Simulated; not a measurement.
# What PBE and CCSD(T) cost for CH2AlCl2

CH2AlCl2 (SMILES Cl[CH-][AlH][Cl]) has 6 atoms, and is taken here with a charge of −1 and with spin multiplicity 1. A run at the CCSD(T)/def2-TZVPPD level (221 basis functions) needed 91 s, on 2 threads of an Arm Neoverse V1. Every run below took under five minutes.

Neighbour distances include: Al–Cl 2.19 Å, C–Cl 1.79 Å, Al–C 1.83 Å, Al–H 1.60 Å. Single points, computed with an electronic-structure code. Settings: def2-TZVPPD (221 functions). Each one ran with 2 threads of an Arm Neoverse V1.

| Method | Energy (hartree) | Correlation energy (hartree) | HOMO–LUMO gap (eV) | Wall time | Notes |
| --- | --- | --- | --- | --- | --- |
| PBE-D4 | −1201.71243 | – | – | 2.9 s |  |
| r²SCAN-D4 | −1202.16178 | – | – | 6.5 s |  |
| B3LYP-D4 | −1202.33751 | – | – | 4.8 s |  |
| PBE0-D4 | −1201.80921 | – | 3.58 | 4.4 s |  |
| ωB97M-V | −1202.19166 | – | – | 14 s |  |
| CCSD(T) | −1200.77352 | −0.72020 | – | 91 s | 16 frozen orbitals |

At the same numerical settings on the same kind of machine, r²SCAN-D4 took about 2.2 times as long as PBE-D4, ωB97M-V about 4.8 times and CCSD(T) about 31 times.

The CCSD(T) run was launched with `dft run in.yaml --threads 2 --pin off --events-out ev --progress --plain --max-ram 4352MiB`.

Each time is the wall time of a single run on a shared host, where other jobs can slow it. The program was a development build of December 2026, and later builds may differ in speed. Unless noted, its times include a search for a lower state from other starts. Results belong to these settings; their convergence is not shown here.
